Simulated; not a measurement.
# Ga32As31Cl at 2 levels of theory: results, times and hardware

The system is a supercell of composition Ga32As31Cl with a charge of +2 per cell. A run at the HSE06 level (64 atoms, 1×1×1 shifted k mesh) needed 65 s, on one NVIDIA H100 GPU and 4 threads of an AMD EPYC 7R13 (Zen 3). Every run below took under five minutes.

Cell: 64 atoms, edges of 11.320 Å, angles of 90°, 22.67 Å³ per atom. Single points with forces, populations and analysis of states, computed with an electronic-structure code. Settings: a 1×1×1 shifted k mesh; no spin polarisation; symmetry off. Each one ran with one NVIDIA H100 GPU and 4 threads of an AMD EPYC 7R13 (Zen 3).
- r²SCAN (plane waves to 500 eV with PAW): 8.6 s; gap 1.64 eV, largest force 0.081 eV/Å
- HSE06 (plane waves to 420 eV with PAW): 65 s; largest force 0.073 eV/Å

No cost ratio is given, since the runs differ in settings. At one k point in this cell, the results of HSE06 may be off.

The HSE06 run was launched with `dft run in.yaml --threads 4 --pin off --max-ram 38950MiB --runs-dir r --events-out ev --progress --plain --backend cuda --devices 0, --max-vram 37GiB`.

Times are wall-clock times, each measured once on a shared host, where other jobs can slow it. Other jobs may have used the GPU too. The program was a development build of December 2026, and later builds may differ in speed. Gaps lie between the cell's highest filled and lowest empty level on the k mesh. The results hold for the settings shown, and need not be converged.
